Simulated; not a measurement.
# What ωB97X-V and ωB97 cost for CH5FSSiZn

CH5FSSiZn has 10 atoms, and is taken here with a charge of +1 and with spin multiplicity 2. A run at the ωB97/pcseg-2 level (254 basis functions) finished in 20 s, on 4 threads of an Intel Xeon Platinum 8175M (Skylake). Every run below took under a minute.

Neighbour distances include: Zn–S 2.14 Å, Zn–F 1.75 Å, Si–S 2.15 Å, Si–C 1.87 Å. Single points with forces, run with an electronic-structure code. Settings: unrestricted. Each one ran with 4 threads of an Intel Xeon Platinum 8175M (Skylake).

| Method | Basis | Energy (hartree) | Wall time | Notes |
| --- | --- | --- | --- | --- |
| ωB97 | pcseg-2 (254 functions) | −2608.03908 | 20 s | density fitting |
| ωB97X-V | aug-cc-pVDZ (204 functions) | −2607.53274 | 36 s |  |

No ratio is drawn from the two times, since the runs differ in settings.

The ωB97/pcseg-2 run was launched with `dft run in.yaml --threads 4 --pin off --events-out ev --progress --plain --max-ram 10444MiB`.

Times are wall-clock times, each measured once on a host shared with other jobs, which makes it rough. The times of the program are those of a development build of December 2026. Unless noted, its times include a search for a lower state from other starts. Results belong to these settings; their convergence is not shown here.
